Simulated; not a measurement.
# C3H5 at 6 levels of theory: results, times and hardware

C3H5 has 8 atoms, and is taken here with a charge of +1 and with spin multiplicity 1. A run at the CCSD(T)/def2-TZVPP level (163 basis functions) finished in 12 s, on 2 threads of an Intel Xeon Platinum 8488C (Sapphire Rapids). Every run below took under a minute.

Neighbour distances: C–C 1.24 to 1.90 Å, C–H 1.08 to 1.11 Å. Single points, run with an electronic-structure code. Settings: def2-TZVPP (163 functions). Each one ran with 2 threads of an Intel Xeon Platinum 8488C (Sapphire Rapids).
- PBE-D4: 0.90 s; energy −116.80221 hartree
- r²SCAN-D4: 1.6 s; energy −116.88687 hartree
- B3LYP-D4: 1.2 s; energy −116.97261 hartree
- PBE0-D4: 1.1 s; energy −116.81510 hartree, HOMO–LUMO gap 7.58 eV
- ωB97M-V: 3.3 s; energy −116.89989 hartree
- CCSD(T) (3 frozen orbitals): 12 s; energy −116.69756 hartree, correlation energy −0.52085 hartree

At the same numerical settings on the same kind of machine, ωB97M-V took about 2.1 times as long as r²SCAN-D4, and CCSD(T) about 7.7 times.

The CCSD(T) run was launched with `dft run in.yaml --threads 2 --pin off --events-out ev --progress --plain --max-ram 4352MiB`.

Each time is the wall time of a single run on a shared host, where other jobs can slow it. The times of the program are those of a development build of December 2026. Unless noted, its times include a search for a lower state from other starts. Results belong to these settings; their convergence is not shown here.
